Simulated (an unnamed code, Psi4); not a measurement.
# Timings for MgNH3: PBE, CCSD(T) and more

MgNH3 has 5 atoms, and is taken here with a charge of +1 and with spin multiplicity 2. A run at the CCSD(T)/def2-TZVPP level (105 basis functions) finished in 65 s in the unnamed code, on 1 thread of an Intel Xeon Platinum 8259CL (Cascade Lake).

Neighbour distances: Mg–N 1.89 Å, Mg–H 1.70 Å, N–H 1.01 Å. Single points, run with the unnamed code. Settings: def2-TZVPP (105 functions); unrestricted. Each one ran with 1 thread of an Intel Xeon Platinum 8259CL (Cascade Lake).

| Method | Energy (hartree) | Correlation energy (hartree) | Wall time | Notes |
| --- | --- | --- | --- | --- |
| PBE | −256.13893 | – | 12 s |  |
| revPBE | −256.27786 | – | 12 s |  |
| r²SCAN | −256.27708 | – | 23 s |  |
| HF | −255.55890 | – | 5.4 s |  |
| B3LYP | −256.35914 | – | 18 s |  |
| PBE0 | −256.15991 | – | 16 s |  |
| ωB97M-V | −256.29058 | – | 51 s |  |
| B2PLYP | −256.22260 | – | 14 s | 2 frozen orbitals |
| MP2 | −255.93020 | −0.37130 | 6.3 s | 2 frozen orbitals |
| RPA@PBE | −256.19025 | −0.69192 | 18 s | 2 frozen orbitals |
| CCSD(T) | −255.96781 | −0.40891 | 65 s | 2 frozen orbitals |

No ratio to PBE is drawn for the higher levels, because of different settings or searches for a lower state. MP2 gives 91 % of the correlation energy of CCSD(T).

The geometry is the same as above. Single points, run with Psi4 1.11. Settings: def2-TZVPP (105 functions); unrestricted.

| Method | Energy (hartree) | Correlation energy (hartree) | Notes |
| --- | --- | --- | --- |
| HSE06 | −256.17954 | – | also forces |
| DSD-PBEP86 | −256.00121 | – | 2 frozen orbitals; density fitting for correlation |
| MP3 | −255.95607 | −0.39717 | 2 frozen orbitals |

No ratio to HSE06 is drawn for DSD-PBEP86 or MP3, since the runs differ in hardware and settings.

The CCSD(T) run was launched with `dft run run.yaml --threads 1 --pin off --max-ram 2610MiB --events-out events.jsonl --progress --plain --runs-dir runs`.

Times are wall-clock times, each measured once on a host shared with other jobs, which makes it rough. The times of the unnamed code are those of a development build of December 2026. Unless noted, its times include a search for a lower state from other starts. Results belong to these settings; their convergence is not shown here.
